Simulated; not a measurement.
# C5H4Br2: results and run times by method

C5H4Br2 (SMILES BrC1=CC(Br)C=C1) has 11 atoms, and is taken here as neutral and with spin multiplicity 1. A run at the CCSD(T)/def2-SVP level (154 basis functions) took 1.9 min, on 2 threads of an Arm Neoverse V2. Every run below took under five minutes.

Neighbour distances: C–Br 1.87 to 1.98 Å, C–C 1.35 to 1.50 Å, C–H 1.09 to 1.10 Å. Single points, computed with an electronic-structure code. Each run used 2 threads of an Arm Neoverse V2.
- MP2 (def2-TZVPP, 307 functions; 23 frozen orbitals): 22 s; energy −5337.86861 hartree, correlation energy −1.34496 hartree
- CCSD(T) (def2-SVP, 154 functions; 23 frozen orbitals): 1.9 min; energy −5336.87000 hartree, correlation energy −1.19016 hartree

No ratio is drawn from the two times, since the runs differ in settings.

Another geometry was used too. Neighbour distances: C–Br 1.88 to 1.97 Å, C–C 1.34 to 1.49 Å, C–H 1.07 to 1.09 Å. Single point, computed with an electronic-structure code. Settings: def2-SVP (154 functions); no search from other starts. r²SCAN-D4 took 4.8 s on 2 threads of an Arm Neoverse V2. Result: energy −5340.31707 hartree, HOMO–LUMO gap 3.19 eV.

The CCSD(T)/def2-SVP run was launched with `dft run input.yaml --threads 2 --pin off --max-ram 5220MiB --events-out events.jsonl --progress --plain --runs-dir runs`.

Each time is the wall time of a single run on a host shared with other jobs, which makes it rough. The times of the program are those of a development build of December 2026. Unless noted, its times include a search for a lower state from other starts. The results hold for the settings shown, and need not be converged.
